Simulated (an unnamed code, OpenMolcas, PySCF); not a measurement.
# SiH4S at 17 levels of theory: results, times and hardware

SiH4S (SMILES [SiH3]S) has 6 atoms, and is taken here as neutral and with spin multiplicity 3, which need not be its ground state. A run at the full CI/STO-3G level (22 basis functions) needed 3.9 s in the unnamed code, on 1 thread of an Arm Neoverse V1.

Neighbour distances: Si–S 2.15 Å, S–H 1.33 Å, Si–H 1.45 to 1.46 Å. Single points, computed with the unnamed code. Settings: STO-3G (22 functions); unrestricted. Each run used 1 thread of an Arm Neoverse V1.

| Method | Energy (hartree) | Correlation energy (hartree) | Wall time | Notes |
| --- | --- | --- | --- | --- |
| PBE | −681.67913 | – | 2.7 s |  |
| revPBE | −681.90085 | – | 2.7 s |  |
| r²SCAN | −681.99533 | – | 6.9 s |  |
| HF | −680.83976 | – | 0.18 s |  |
| B3LYP | −682.04450 | – | 2.8 s |  |
| HSE06 | −681.77099 | – | 3.3 s |  |
| ωB97M-V | −682.08030 | – | 38 s |  |
| B2PLYP | −681.71451 | – | 3.3 s | 10 frozen orbitals |
| MP2 | −680.89027 | −0.05051 | 0.20 s | 10 frozen orbitals |
| RPA@PBE | −680.96698 | −0.15394 | 3.3 s | 10 frozen orbitals |
| CCSD(T) | −680.91754 | −0.07777 | 0.32 s | 10 frozen orbitals |
| CCSDT | −680.91776 | −0.07800 | 0.97 s | 10 frozen orbitals |
| CCSDT(Q) | −680.91777 | −0.07801 | 1.2 s | 10 frozen orbitals |
| CCSDTQ | −680.91777 | −0.07801 | 41 s | 10 frozen orbitals |
| full CI | −680.91776 | – | 3.9 s | 10 frozen orbitals |

No ratio to PBE is drawn for the higher levels, because of different settings or searches for a lower state. CCSDTQ lies 0.23 millihartree below CCSD(T).

Another geometry was used too. Neighbour distances: Si–S 2.14 Å, S–H 1.34 Å, Si–H 1.48 Å. Single points, computed with PySCF 2.14.0. Settings: STO-6G (22 functions); unrestricted. Hardware for each run: 1 thread of an Arm Neoverse V2.

| Method | Energy (hartree) | Correlation energy (hartree) | Dipole (D) | Notes |
| --- | --- | --- | --- | --- |
| PBE | −687.01985 | – | 1.53 |  |
| r²SCAN | −687.33865 | – | 1.79 |  |
| B3LYP | −687.38289 | – | 1.93 |  |
| B2PLYP | −687.03655 | – | – | 10 frozen orbitals |
| MP2 | −686.18516 | −0.05277 | – | 10 frozen orbitals |
| CISD | −686.21004 | −0.07764 | – | 10 frozen orbitals |
| CCSD(T) | −686.21417 | −0.08177 | – | 10 frozen orbitals |
| CCSDT | −686.21449 | −0.08209 | – | 10 frozen orbitals |

CCSDT lies 0.32 millihartree below CCSD(T).

Neighbour distances: Si–S 2.15 Å, S–H 1.33 Å, Si–H 1.45 to 1.46 Å. Single points, computed with OpenMolcas 26.06. Settings: STO-3G (22 functions). Each one ran with 1 thread of an Arm Neoverse V1.

| Method | Energy (hartree) | Dipole (D) | Notes |
| --- | --- | --- | --- |
| PBE | −681.67913 | 1.65 | unrestricted |
| r²SCAN | −681.99535 | 2.00 | unrestricted |
| HF | −680.83976 | 2.84 | unrestricted |
| PBE0 | −681.78507 | 2.24 | unrestricted |
| CCSD(T) | −680.91754 | – | 10 frozen orbitals; restricted open-shell |

The full CI/STO-3G run was launched with `dft run job.yaml --threads 1 --pin off --max-ram 2610MiB --events-out events.jsonl --progress --plain --runs-dir runs`.

Each time is the wall time of a single run on a host shared with other jobs, which makes it rough. The times of the unnamed code are those of a development build of December 2026. Unless noted, its times include a search for a lower state from other starts. The results hold for the settings shown, and need not be converged.
